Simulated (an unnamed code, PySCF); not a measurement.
C3H10AlF at 13 levels of theory: results, times and hardware

C3H10AlF has 15 atoms, and is taken here as neutral and with spin multiplicity 1. A run at the CCSD(T)/def2-TZVPP level (306 basis functions) took 3.5 min in the unnamed code, on 8 threads of an Arm Neoverse V1.

Neighbour distances: Al–F 2.17 Å, Al–C 1.96 to 1.99 Å, F–H 0.94 Å, C–H 1.09 to 1.10 Å. Single points, run with the unnamed code. Hardware for each run: 8 threads of an Arm Neoverse V1.

Method     Basis                       Energy (hartree)  Correlation energy (hartree)  HOMO–LUMO gap (eV)  Wall time  Notes
BLYP-D4    def2-TZVPP (306 functions)  −462.67035        –                             –                   1.7 s
PBE-D4     def2-TZVPP (306 functions)  −462.33284        –                             –                   1.6 s
B97M-V     def2-TZVPP (306 functions)  −462.64852        –                             –                   6.5 s
r²SCAN-D4  def2-TZVPP (306 functions)  −462.59588        –                             –                   3.2 s
HF         STO-3G (39 functions)       −455.13222        –                             –                   0.10 s
B3LYP-D4   def2-TZVPP (306 functions)  −462.79026        –                             –                   2.0 s
PBE0-D4    def2-TZVPP (306 functions)  −462.38224        –                             7.37                2.4 s
ωB97M-V    def2-TZVPP (306 functions)  −462.61322        –                             –                   6.5 s
PBE-QIDH   def2-TZVPP (306 functions)  −462.26267        –                             –                   4.5 s      9 frozen orbitals
MP2        def2-QZVPP (598 functions)  −461.88561        −0.96742                      –                   21 s       9 frozen orbitals
RPA@PBE    def2-TZVPP (306 functions)  −462.35423        −1.50473                      –                   4.7 s      9 frozen orbitals
CCSD(T)    def2-TZVPP (306 functions)  −461.88729        −0.98678                      –                   3.5 min    9 frozen orbitals

With matching settings and hardware, PBE-QIDH/def2-TZVPP took about 2.9 times as long as PBE-D4/def2-TZVPP, RPA@PBE/def2-TZVPP about 3.0 times and CCSD(T)/def2-TZVPP about 140 times. No ratio to PBE-D4/def2-TZVPP is drawn for MP2/def2-QZVPP, since the runs differ in settings.

Neighbour distances: Al–F 2.17 Å, Al–C 1.96 to 1.99 Å, F–H 0.94 Å, C–H 1.09 to 1.10 Å. Single points, computed with PySCF 2.14.0. Settings: density fitting. Hardware for each run: 2 threads of an Intel Xeon 6975P-C (Granite Rapids).

Method     Basis                       Energy (hartree)  Correlation energy (hartree)  HOMO–LUMO gap (eV)  Dipole (D)  Notes
PBE-D4     def2-TZVPP (306 functions)  −462.33298        –                             5.17                1.87
r²SCAN-D4  def2-TZVPP (306 functions)  −462.59599        –                             6.06                1.91
B3LYP-D4   def2-TZVPP (306 functions)  −462.79038        –                             6.76                1.91
B2PLYP     def2-TZVPP (306 functions)  −462.44751        –                             –                   –           9 frozen orbitals
MP2        def2-TZVPP (306 functions)  −461.80210        −0.90164                      –                   –           9 frozen orbitals
CCSD(T)    def2-TZVP (221 functions)   −461.85605        −0.96076                      –                   –           9 frozen orbitals

The CCSD(T)/def2-TZVPP run was launched with:
    dft run in.yaml --threads 8 --pin off --events-out ev --progress --plain --max-ram 19148MiB

Times are wall-clock times, each measured once on a shared host, where other jobs can slow it. The unnamed code was a development build of December 2026, and later builds may differ in speed. Unless noted, its times include a search for a lower state from other starts. The results hold for the settings shown, and need not be converged.
